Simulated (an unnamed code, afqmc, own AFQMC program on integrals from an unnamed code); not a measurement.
# CHN: results and run times by method

CHN has 3 atoms, and is taken here with a charge of +1 and with spin multiplicity 4, which need not be its ground state. A run at the CCSD(T)/def2-QZVPP level (144 basis functions) took 28 s in the unnamed code, on one NVIDIA H100 GPU and 1 thread of an AMD EPYC 7R13 (Zen 3).

Neighbour distances: C–N 1.25 Å, N–H 1.04 Å. Single points, computed with the unnamed code. Settings: unrestricted.

| Method | Basis | Energy (hartree) | Correlation energy (hartree) | Wall time | Hardware | Notes |
| --- | --- | --- | --- | --- | --- | --- |
| PBE | cc-pVDZ (33 functions) | −92.65453 | – | 1.5 s | 1 thread, AMD EPYC 7R13 (Zen 3) |  |
| r²SCAN | cc-pVDZ (33 functions) | −92.72832 | – | 2.7 s | 1 thread, AMD EPYC 7R13 (Zen 3) |  |
| HF | cc-pVDZ (33 functions) | −92.32439 | – | 0.37 s | 1 thread, AMD EPYC 7R13 (Zen 3) |  |
| B3LYP | cc-pVDZ (33 functions) | −92.76709 | – | 1.0 s | 1 thread, AMD EPYC 7R13 (Zen 3) |  |
| HSE06 | cc-pVDZ (33 functions) | −92.65875 | – | 1.4 s | 1 thread, AMD EPYC 7R13 (Zen 3) |  |
| PBE0 | cc-pVDZ (33 functions) | −92.66350 | – | 0.96 s | 1 thread, AMD EPYC 7R13 (Zen 3) |  |
| B2PLYP | cc-pVDZ (33 functions) | −92.68000 | – | 1.3 s | 1 thread, AMD EPYC 7R13 (Zen 3) | 2 frozen orbitals |
| RPA@PBE | cc-pVDZ (33 functions) | −92.64156 | −0.33492 | 1.9 s | 1 thread, AMD EPYC 7R13 (Zen 3) | 2 frozen orbitals |
| CCSD(T) | def2-TZVPP (76 functions) | −92.60927 | −0.25778 | 20 s | 1 thread, AMD EPYC 7R13 (Zen 3) | 2 frozen orbitals |
| CCSD(T) | def2-QZVPP (144 functions) | −92.62896 | −0.27352 | 28 s | 1 × NVIDIA H100 + 1 thread, AMD EPYC 7R13 (Zen 3) | 2 frozen orbitals |

No ratio to PBE/cc-pVDZ is drawn for the higher levels, because of different hardware or settings or searches for a lower state.

The geometry is the same as above. Single point, computed with afqmc (an in-house AFQMC program). Settings: cc-pVDZ (33 functions); unrestricted; 9 correlated electrons; integrals made beforehand. AFQMC/HF (phaseless, with the HF trial state; statistical error 1.05 millihartree) result: energy −92.53532 hartree.

The CCSD(T)/def2-QZVPP run was launched with `dft run in.yaml --threads 1 --pin off --events-out ev --progress --plain --max-ram 24576MiB --backend cuda --devices 0, --max-vram 18GiB`.

Times are wall-clock times, each measured once on a shared host, where other jobs can slow it. Other jobs may have used the GPU too. The times of the unnamed code are those of a development build of December 2026. Unless noted, its times include a search for a lower state from other starts. The results hold for the settings shown, and need not be converged.
